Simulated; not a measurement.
# What HF and r²SCAN cost for BSi2H5F

BSi2H5F has 9 atoms, and is taken here with a charge of +1 and with spin multiplicity 1. A run at the r²SCAN-D4/def2-SVP level (89 basis functions) needed 2.4 s, on 1 thread of an Intel Xeon Platinum 8488C (Sapphire Rapids). Every run below took under ten seconds.

Neighbour distances: Si–Si 2.31 Å, Si–F 1.59 Å, Si–H 1.47 to 1.50 Å, B–H 1.16 to 1.17 Å. No bond of normal length joins BH3 and Si2H2F, which come within 2.65 Å. Single points, run with an electronic-structure code. Each run used 1 thread of an Intel Xeon Platinum 8488C (Sapphire Rapids).

| Method | Basis | Energy (hartree) | Wall time | Notes |
| --- | --- | --- | --- | --- |
| r²SCAN-D4 | def2-SVP (89 functions) | −705.88265 | 2.4 s | no search from other starts |
| HF | STO-3G (33 functions) | −696.22931 | 0.20 s |  |

No cost ratio is given, since the runs differ in settings.

The r²SCAN-D4/def2-SVP run was launched with `dft run input.yaml --threads 1 --pin off --max-ram 2610MiB --events-out events.jsonl --progress --plain --runs-dir runs`.

Each time is the wall time of a single run on a shared host, where other jobs can slow it. The times of the program are those of a development build of December 2026. Unless noted, its times include a search for a lower state from other starts. The results hold for the settings shown, and need not be converged.
